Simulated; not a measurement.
# The cost of calculations on Yb2Cl

The system is a crystal of composition Yb2Cl. A run at the r²SCAN level (3 atoms, 10×10×6 k mesh) needed 4.1 min, on 1 thread of an Arm Neoverse N1. Every run below took under ten minutes.

Starting cell: 3 atoms, space group P4mm, edges of 3.909, 3.909 and 6.012 Å, angles of 90°, 30.62 Å³ per atom. Relaxation of cell and atoms, run with an electronic-structure code. Further output: populations. Settings: plane waves to 420 eV with PAW; a 5×5×3 k mesh; spin-polarised. PBE took 7.2 min on 1 thread of an Arm Neoverse N1. Result: relaxed volume 31.55 Å³/atom, no gap.

Another cell: 3 atoms, space group P4mm, edges of 3.627, 3.627 and 7.245 Å, angles of 90°, 31.76 Å³ per atom. Single point with forces and stress, computed with an electronic-structure code. Settings: plane waves to 500 eV with PAW; a 10×10×6 k mesh; no spin polarisation. r²SCAN took 4.1 min on 1 thread of an Arm Neoverse N1. Result: no gap, pressure −0.9 GPa, largest force 0.135 eV/Å.

The r²SCAN run was launched with `dft run input.yaml --threads 1 --pin off --max-ram 2560MiB --backend cpu --events-out ev --progress --plain --runs-dir out`.

Times are wall-clock times, each measured once on a shared host, where other jobs can slow it. The program was a development build of December 2026, and later builds may differ in speed. Some runs may not have reached the lowest state. The results hold for the settings shown, and need not be converged.
